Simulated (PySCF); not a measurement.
# How long does PBE0 take for C6H8O2Si?

C6H8O2Si (SMILES CC(=O)OC1=C[SiH2]C=C1) has 17 atoms, and is taken here as neutral and with spin multiplicity 1. An NMR calculation at the PBE0/pcSseg-1 level (200 basis functions) finished in 46 s in PySCF, on 1 thread of an Intel Xeon Platinum 8259CL (Cascade Lake).

Neighbour distances include: Si–C 1.88 to 1.89 Å, C–O 1.20 to 1.38 Å, C–C 1.33 to 1.51 Å, Si–H 1.46 Å. NMR calculation with field gradients, run with PySCF 2.14.0 (with in-house routines). Settings: pcSseg-1 (200 functions); density fitting; continuum solvent, benzene. PBE0 took 46 s on 1 thread of an Intel Xeon Platinum 8259CL (Cascade Lake). Result: mean C shielding 58.5 ppm, mean H shielding 27.13 ppm, HOMO–LUMO gap 5.20 eV.

The geometry is the same as above. Single point, run with PySCF 2.14.0 (with in-house routines). Settings: pcseg-1 (170 functions); density fitting; continuum solvent, dimethylsulfoxide. ωB97X took 20 s on 1 thread of an Intel Xeon Platinum 8259CL (Cascade Lake). Result: energy −673.18177 hartree, HOMO–LUMO gap 9.62 eV, dipole 2.64 D.

Times are wall-clock times, each measured once on a host shared with other jobs, which makes it rough. The results hold for the settings shown, and need not be converged.
